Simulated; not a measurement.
# How long does CCSD(T) take for Si2H4O3F?

Si2H4O3F (SMILES O[Si](O)(F)O[SiH2]) has 10 atoms, and is taken here as neutral and with spin multiplicity 2. A run at the CCSD(T)/def2-TZVPP level (264 basis functions) took 18 s, on one NVIDIA H100 GPU and 2 threads of an AMD EPYC 7R13 (Zen 3). Every run below took under a minute.

Neighbour distances: Si–F 1.59 Å, Si–O 1.61 to 1.64 Å, Si–H 1.49 Å, O–H 0.96 Å. Single points, computed with an electronic-structure code. Settings: unrestricted.

| Method | Basis | Energy (hartree) | Correlation energy (hartree) | Dipole (D) | Wall time | Hardware | Notes |
| --- | --- | --- | --- | --- | --- | --- | --- |
| PBE-D4 | def2-TZVPP (264 functions) | −906.67290 | – | 1.45 | 6.0 s | 2 threads, AMD EPYC 7R13 (Zen 3) | also forces |
| r²SCAN-D4 | def2-TZVPP (264 functions) | −907.11202 | – | 1.43 | 12 s | 2 threads, AMD EPYC 7R13 (Zen 3) | also forces |
| B3LYP-D4 | def2-TZVPP (264 functions) | −907.36156 | – | 1.37 | 13 s | 2 threads, AMD EPYC 7R13 (Zen 3) | also forces |
| PBE0-D4 | def2-TZVPP (264 functions) | −906.73106 | – | – | 11 s | 2 threads, AMD EPYC 7R13 (Zen 3) |  |
| ωB97M-V | def2-TZVPP (264 functions) | −907.18015 | – | 1.31 | 28 s | 2 threads, AMD EPYC 7R13 (Zen 3) | also forces |
| B2PLYP | def2-TZVPP (264 functions) | −906.87768 | – | – | 14 s | 2 threads, AMD EPYC 7R13 (Zen 3) | 14 frozen orbitals |
| MP2 | def2-QZVPP (488 functions) | −905.96284 | −1.26912 | – | 3.7 s | 1 × NVIDIA H100 + 2 threads, AMD EPYC 7R13 (Zen 3) | 14 frozen orbitals |
| CCSD(T) | def2-TZVPP (264 functions) | −905.88995 | −1.23188 | – | 18 s | 1 × NVIDIA H100 + 2 threads, AMD EPYC 7R13 (Zen 3) | 14 frozen orbitals |

No ratio to PBE-D4/def2-TZVPP is drawn for the higher levels, because of different hardware or settings or searches for a lower state.

The CCSD(T)/def2-TZVPP run was launched with `dft run in.yaml --threads 2 --pin off --events-out ev --progress --plain --max-ram 22528MiB --backend cuda --devices 0, --max-vram 18GiB`.

Each time is the wall time of a single run on a host shared with other jobs, which makes it rough. Other jobs may have used the GPU too. The program was a development build of December 2026, and later builds may differ in speed. Unless noted, its times include a search for a lower state from other starts. The results hold for the settings shown, and need not be converged.
